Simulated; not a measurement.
# Timings for CH3F3MoOS: HF and r²SCAN

CH3F3MoOS has 10 atoms, and is taken here as neutral and with spin multiplicity 1. A run at the r²SCAN-D4/def2-SVP level (134 basis functions) needed 2.5 s, on 2 threads of an Intel Xeon Platinum 8488C (Sapphire Rapids). Every run below took under ten seconds.

Neighbour distances include: Mo–S 2.15 Å, Mo–F 1.77 Å, Mo–O 1.63 Å, C–F 1.40 Å. No bond of normal length joins CH3F and MoSOF2, which come within 2.49 Å. Single points, run with an electronic-structure code. Hardware for each run: 2 threads of an Intel Xeon Platinum 8488C (Sapphire Rapids).

| Method | Basis | Energy (hartree) | HOMO–LUMO gap (eV) | Wall time | Notes |
| --- | --- | --- | --- | --- | --- |
| r²SCAN-D4 | def2-SVP (134 functions) | −880.61638 | 2.80 | 2.5 s | no search from other starts; core potential |
| HF | STO-3G (64 functions) | −4736.39222 | – | 1.1 s |  |

No ratio is drawn from the two times, since the runs differ in settings.

The r²SCAN-D4/def2-SVP run was launched with `dft run input.yaml --threads 2 --pin off --max-ram 6090MiB --events-out events.jsonl --progress --plain --runs-dir runs`.

Each time is the wall time of a single run on a shared host, where other jobs can slow it. The program was a development build of December 2026, and later builds may differ in speed. Unless noted, its times include a search for a lower state from other starts. The results hold for the settings shown, and need not be converged.
